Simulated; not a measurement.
# Timings for CHBF2Ge: r²SCAN, PBE0 and more

CHBF2Ge (SMILES FB(F)[CH]=[Ge]) has 6 atoms, and is taken here as neutral and with spin multiplicity 3, which need not be its ground state. A run at the PBE0/def2-TZVPD level (217 basis functions) needed 74 s, on 1 thread of an Arm Neoverse V1. Every run below took under five minutes.

Neighbour distances: Ge–C 2.01 Å, B–F 1.33 Å, B–C 1.52 Å, C–H 1.09 Å. Single points, computed with an electronic-structure code. Settings: unrestricted. Hardware for each run: 1 thread of an Arm Neoverse V1.
- r²SCAN-D4 (def2-SVP, 93 functions; no search from other starts): 6.3 s; energy −2339.67365 hartree
- HF (STO-3G, 39 functions): 1.5 s; energy −2310.19472 hartree

No ratio is drawn from the two times, since the runs differ in settings.

Another geometry was used too. Neighbour distances: Ge–C 1.81 Å, B–F 1.33 to 1.35 Å, B–C 1.53 Å, C–H 1.10 Å. Single point, run with an electronic-structure code. Settings: def2-TZVPD (217 functions); unrestricted. PBE0 took 74 s on 1 thread of an Arm Neoverse V1. Result: energy −2339.82929 hartree.

The PBE0/def2-TZVPD run was launched with `dft run input.yaml --threads 1 --pin off --max-ram 2610MiB --events-out events.jsonl --progress --plain --runs-dir runs`.

Times are wall-clock times, each measured once on a host shared with other jobs, which makes it rough. The program was a development build of December 2026, and later builds may differ in speed. Unless noted, its times include a search for a lower state from other starts. The results hold for the settings shown, and need not be converged.
